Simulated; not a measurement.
C3H4F: results and run times by method

C3H4F (SMILES C=C([CH2+])F) has 8 atoms, and is taken here with a charge of +1 and with spin multiplicity 1. A run at the CCSD(T)/def2-TZVPP level (180 basis functions) finished in 40 s, on 2 threads of an Arm Neoverse V2.

Neighbour distances: C–F 1.31 Å, C–C 1.38 Å, C–H 1.08 to 1.09 Å. Single points, computed with an electronic-structure code. Settings: def2-TZVPP (180 functions). Each run used 2 threads of an Arm Neoverse V2.

Method     Energy (hartree)  Correlation energy (hartree)  HOMO–LUMO gap (eV)  Wall time  Notes
PBE-D4     −216.02928        –                             –                   1.5 s
r²SCAN-D4  −216.16276        –                             –                   2.8 s
B3LYP-D4   −216.28880        –                             –                   1.9 s
PBE0-D4    −216.03725        –                             4.73                1.9 s
ωB97M-V    −216.19438        –                             –                   6.0 s
CCSD(T)    −215.86465        −0.74963                      –                   40 s       4 frozen orbitals

On like hardware and at like settings, r²SCAN-D4 took about 1.9 times as long as PBE-D4, ωB97M-V about 4.0 times and CCSD(T) about 26 times.

The CCSD(T) run was launched with:
    dft run in.yaml --threads 2 --pin off --events-out ev --progress --plain --max-ram 4352MiB

Times are wall-clock times, each measured once on a shared host, where other jobs can slow it. The times of the program are those of a development build of December 2026. Unless noted, its times include a search for a lower state from other starts. Results belong to these settings; their convergence is not shown here.
